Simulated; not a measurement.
# GaSnH4F: results and run times by method

GaSnH4F (SMILES [F][GaH][SnH3]) has 7 atoms, and is taken here as neutral and with spin multiplicity 1. A run at the CCSD(T)/def2-TZVP level (153 basis functions) finished in 46 s, on 2 threads of an Intel Xeon Platinum 8259CL (Cascade Lake). Every run below took under a minute.

Neighbour distances: Ga–Sn 2.61 Å, Ga–F 1.76 Å, Sn–H 1.71 Å, Ga–H 1.57 Å. Single points, run with an electronic-structure code. Settings: core potential. Each run used 2 threads of an Intel Xeon Platinum 8259CL (Cascade Lake).

| Method | Basis | Energy (hartree) | Correlation energy (hartree) | HOMO–LUMO gap (eV) | Dipole (D) | Wall time | Notes |
| --- | --- | --- | --- | --- | --- | --- | --- |
| PBE0 | def2-TZVPD (186 functions) | −2241.12747 | – | 5.76 | 2.21 | 8.4 s | also forces |
| CCSD(T) | def2-TZVP (153 functions) | −2239.27772 | −0.83657 | – | – | 46 s | 14 frozen orbitals |

No ratio is drawn from the two times, since the runs differ in settings.

Another geometry was used too. Neighbour distances: Ga–Sn 2.61 Å, Ga–F 1.75 Å, Sn–H 1.68 Å, Ga–H 1.57 Å. Single point, computed with an electronic-structure code. Settings: def2-SVP (92 functions); no search from other starts; core potential. r²SCAN-D4 took 1.7 s on 2 threads of an Intel Xeon Platinum 8259CL (Cascade Lake). Result: energy −2241.11648 hartree, HOMO–LUMO gap 4.55 eV.

The CCSD(T)/def2-TZVP run was launched with `dft run input.yaml --threads 2 --pin off --max-ram 4350MiB --events-out events.jsonl --progress --plain --runs-dir runs`.

Times are wall-clock times, each measured once on a host shared with other jobs, which makes it rough. The program was a development build of December 2026, and later builds may differ in speed. Unless noted, its times include a search for a lower state from other starts. Results belong to these settings; their convergence is not shown here.
